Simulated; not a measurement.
How long does r²SCAN take for C4H4Li?

C4H4Li (SMILES [CH2][C]1[Li][C]1[CH2]) has 9 atoms, and is taken here as neutral and with spin multiplicity 2. A run at the r²SCAN-D4/def2-SVP level (85 basis functions) needed 2.6 s, on 2 threads of an Intel Xeon at 2.7 GHz. Every run below took under ten seconds.

Neighbour distances: C–C 1.31 to 1.35 Å, Li–C 2.05 to 2.13 Å, C–H 1.08 Å. Single points, computed with an electronic-structure code. Settings: unrestricted. Each run used 2 threads of an Intel Xeon at 2.7 GHz.

Method     Basis                    Energy (hartree)  Wall time  Notes
r²SCAN-D4  def2-SVP (85 functions)  −162.00786        2.6 s      no search from other starts
HF         STO-3G (29 functions)    −159.12071        0.85 s

No ratio is drawn from the two times, since the runs differ in settings. ⟨S²⟩ of the unrestricted determinant reaches 2.11, against 0.75 for a pure spin state.

The r²SCAN-D4/def2-SVP run was launched with:
    dft run input.yaml --threads 2 --pin off --max-ram 4350MiB --events-out events.jsonl --progress --plain --runs-dir runs

Each time is the wall time of a single run on a shared host, where other jobs can slow it. The times of the program are those of a development build of December 2026. Unless noted, its times include a search for a lower state from other starts. The results hold for the settings shown, and need not be converged.
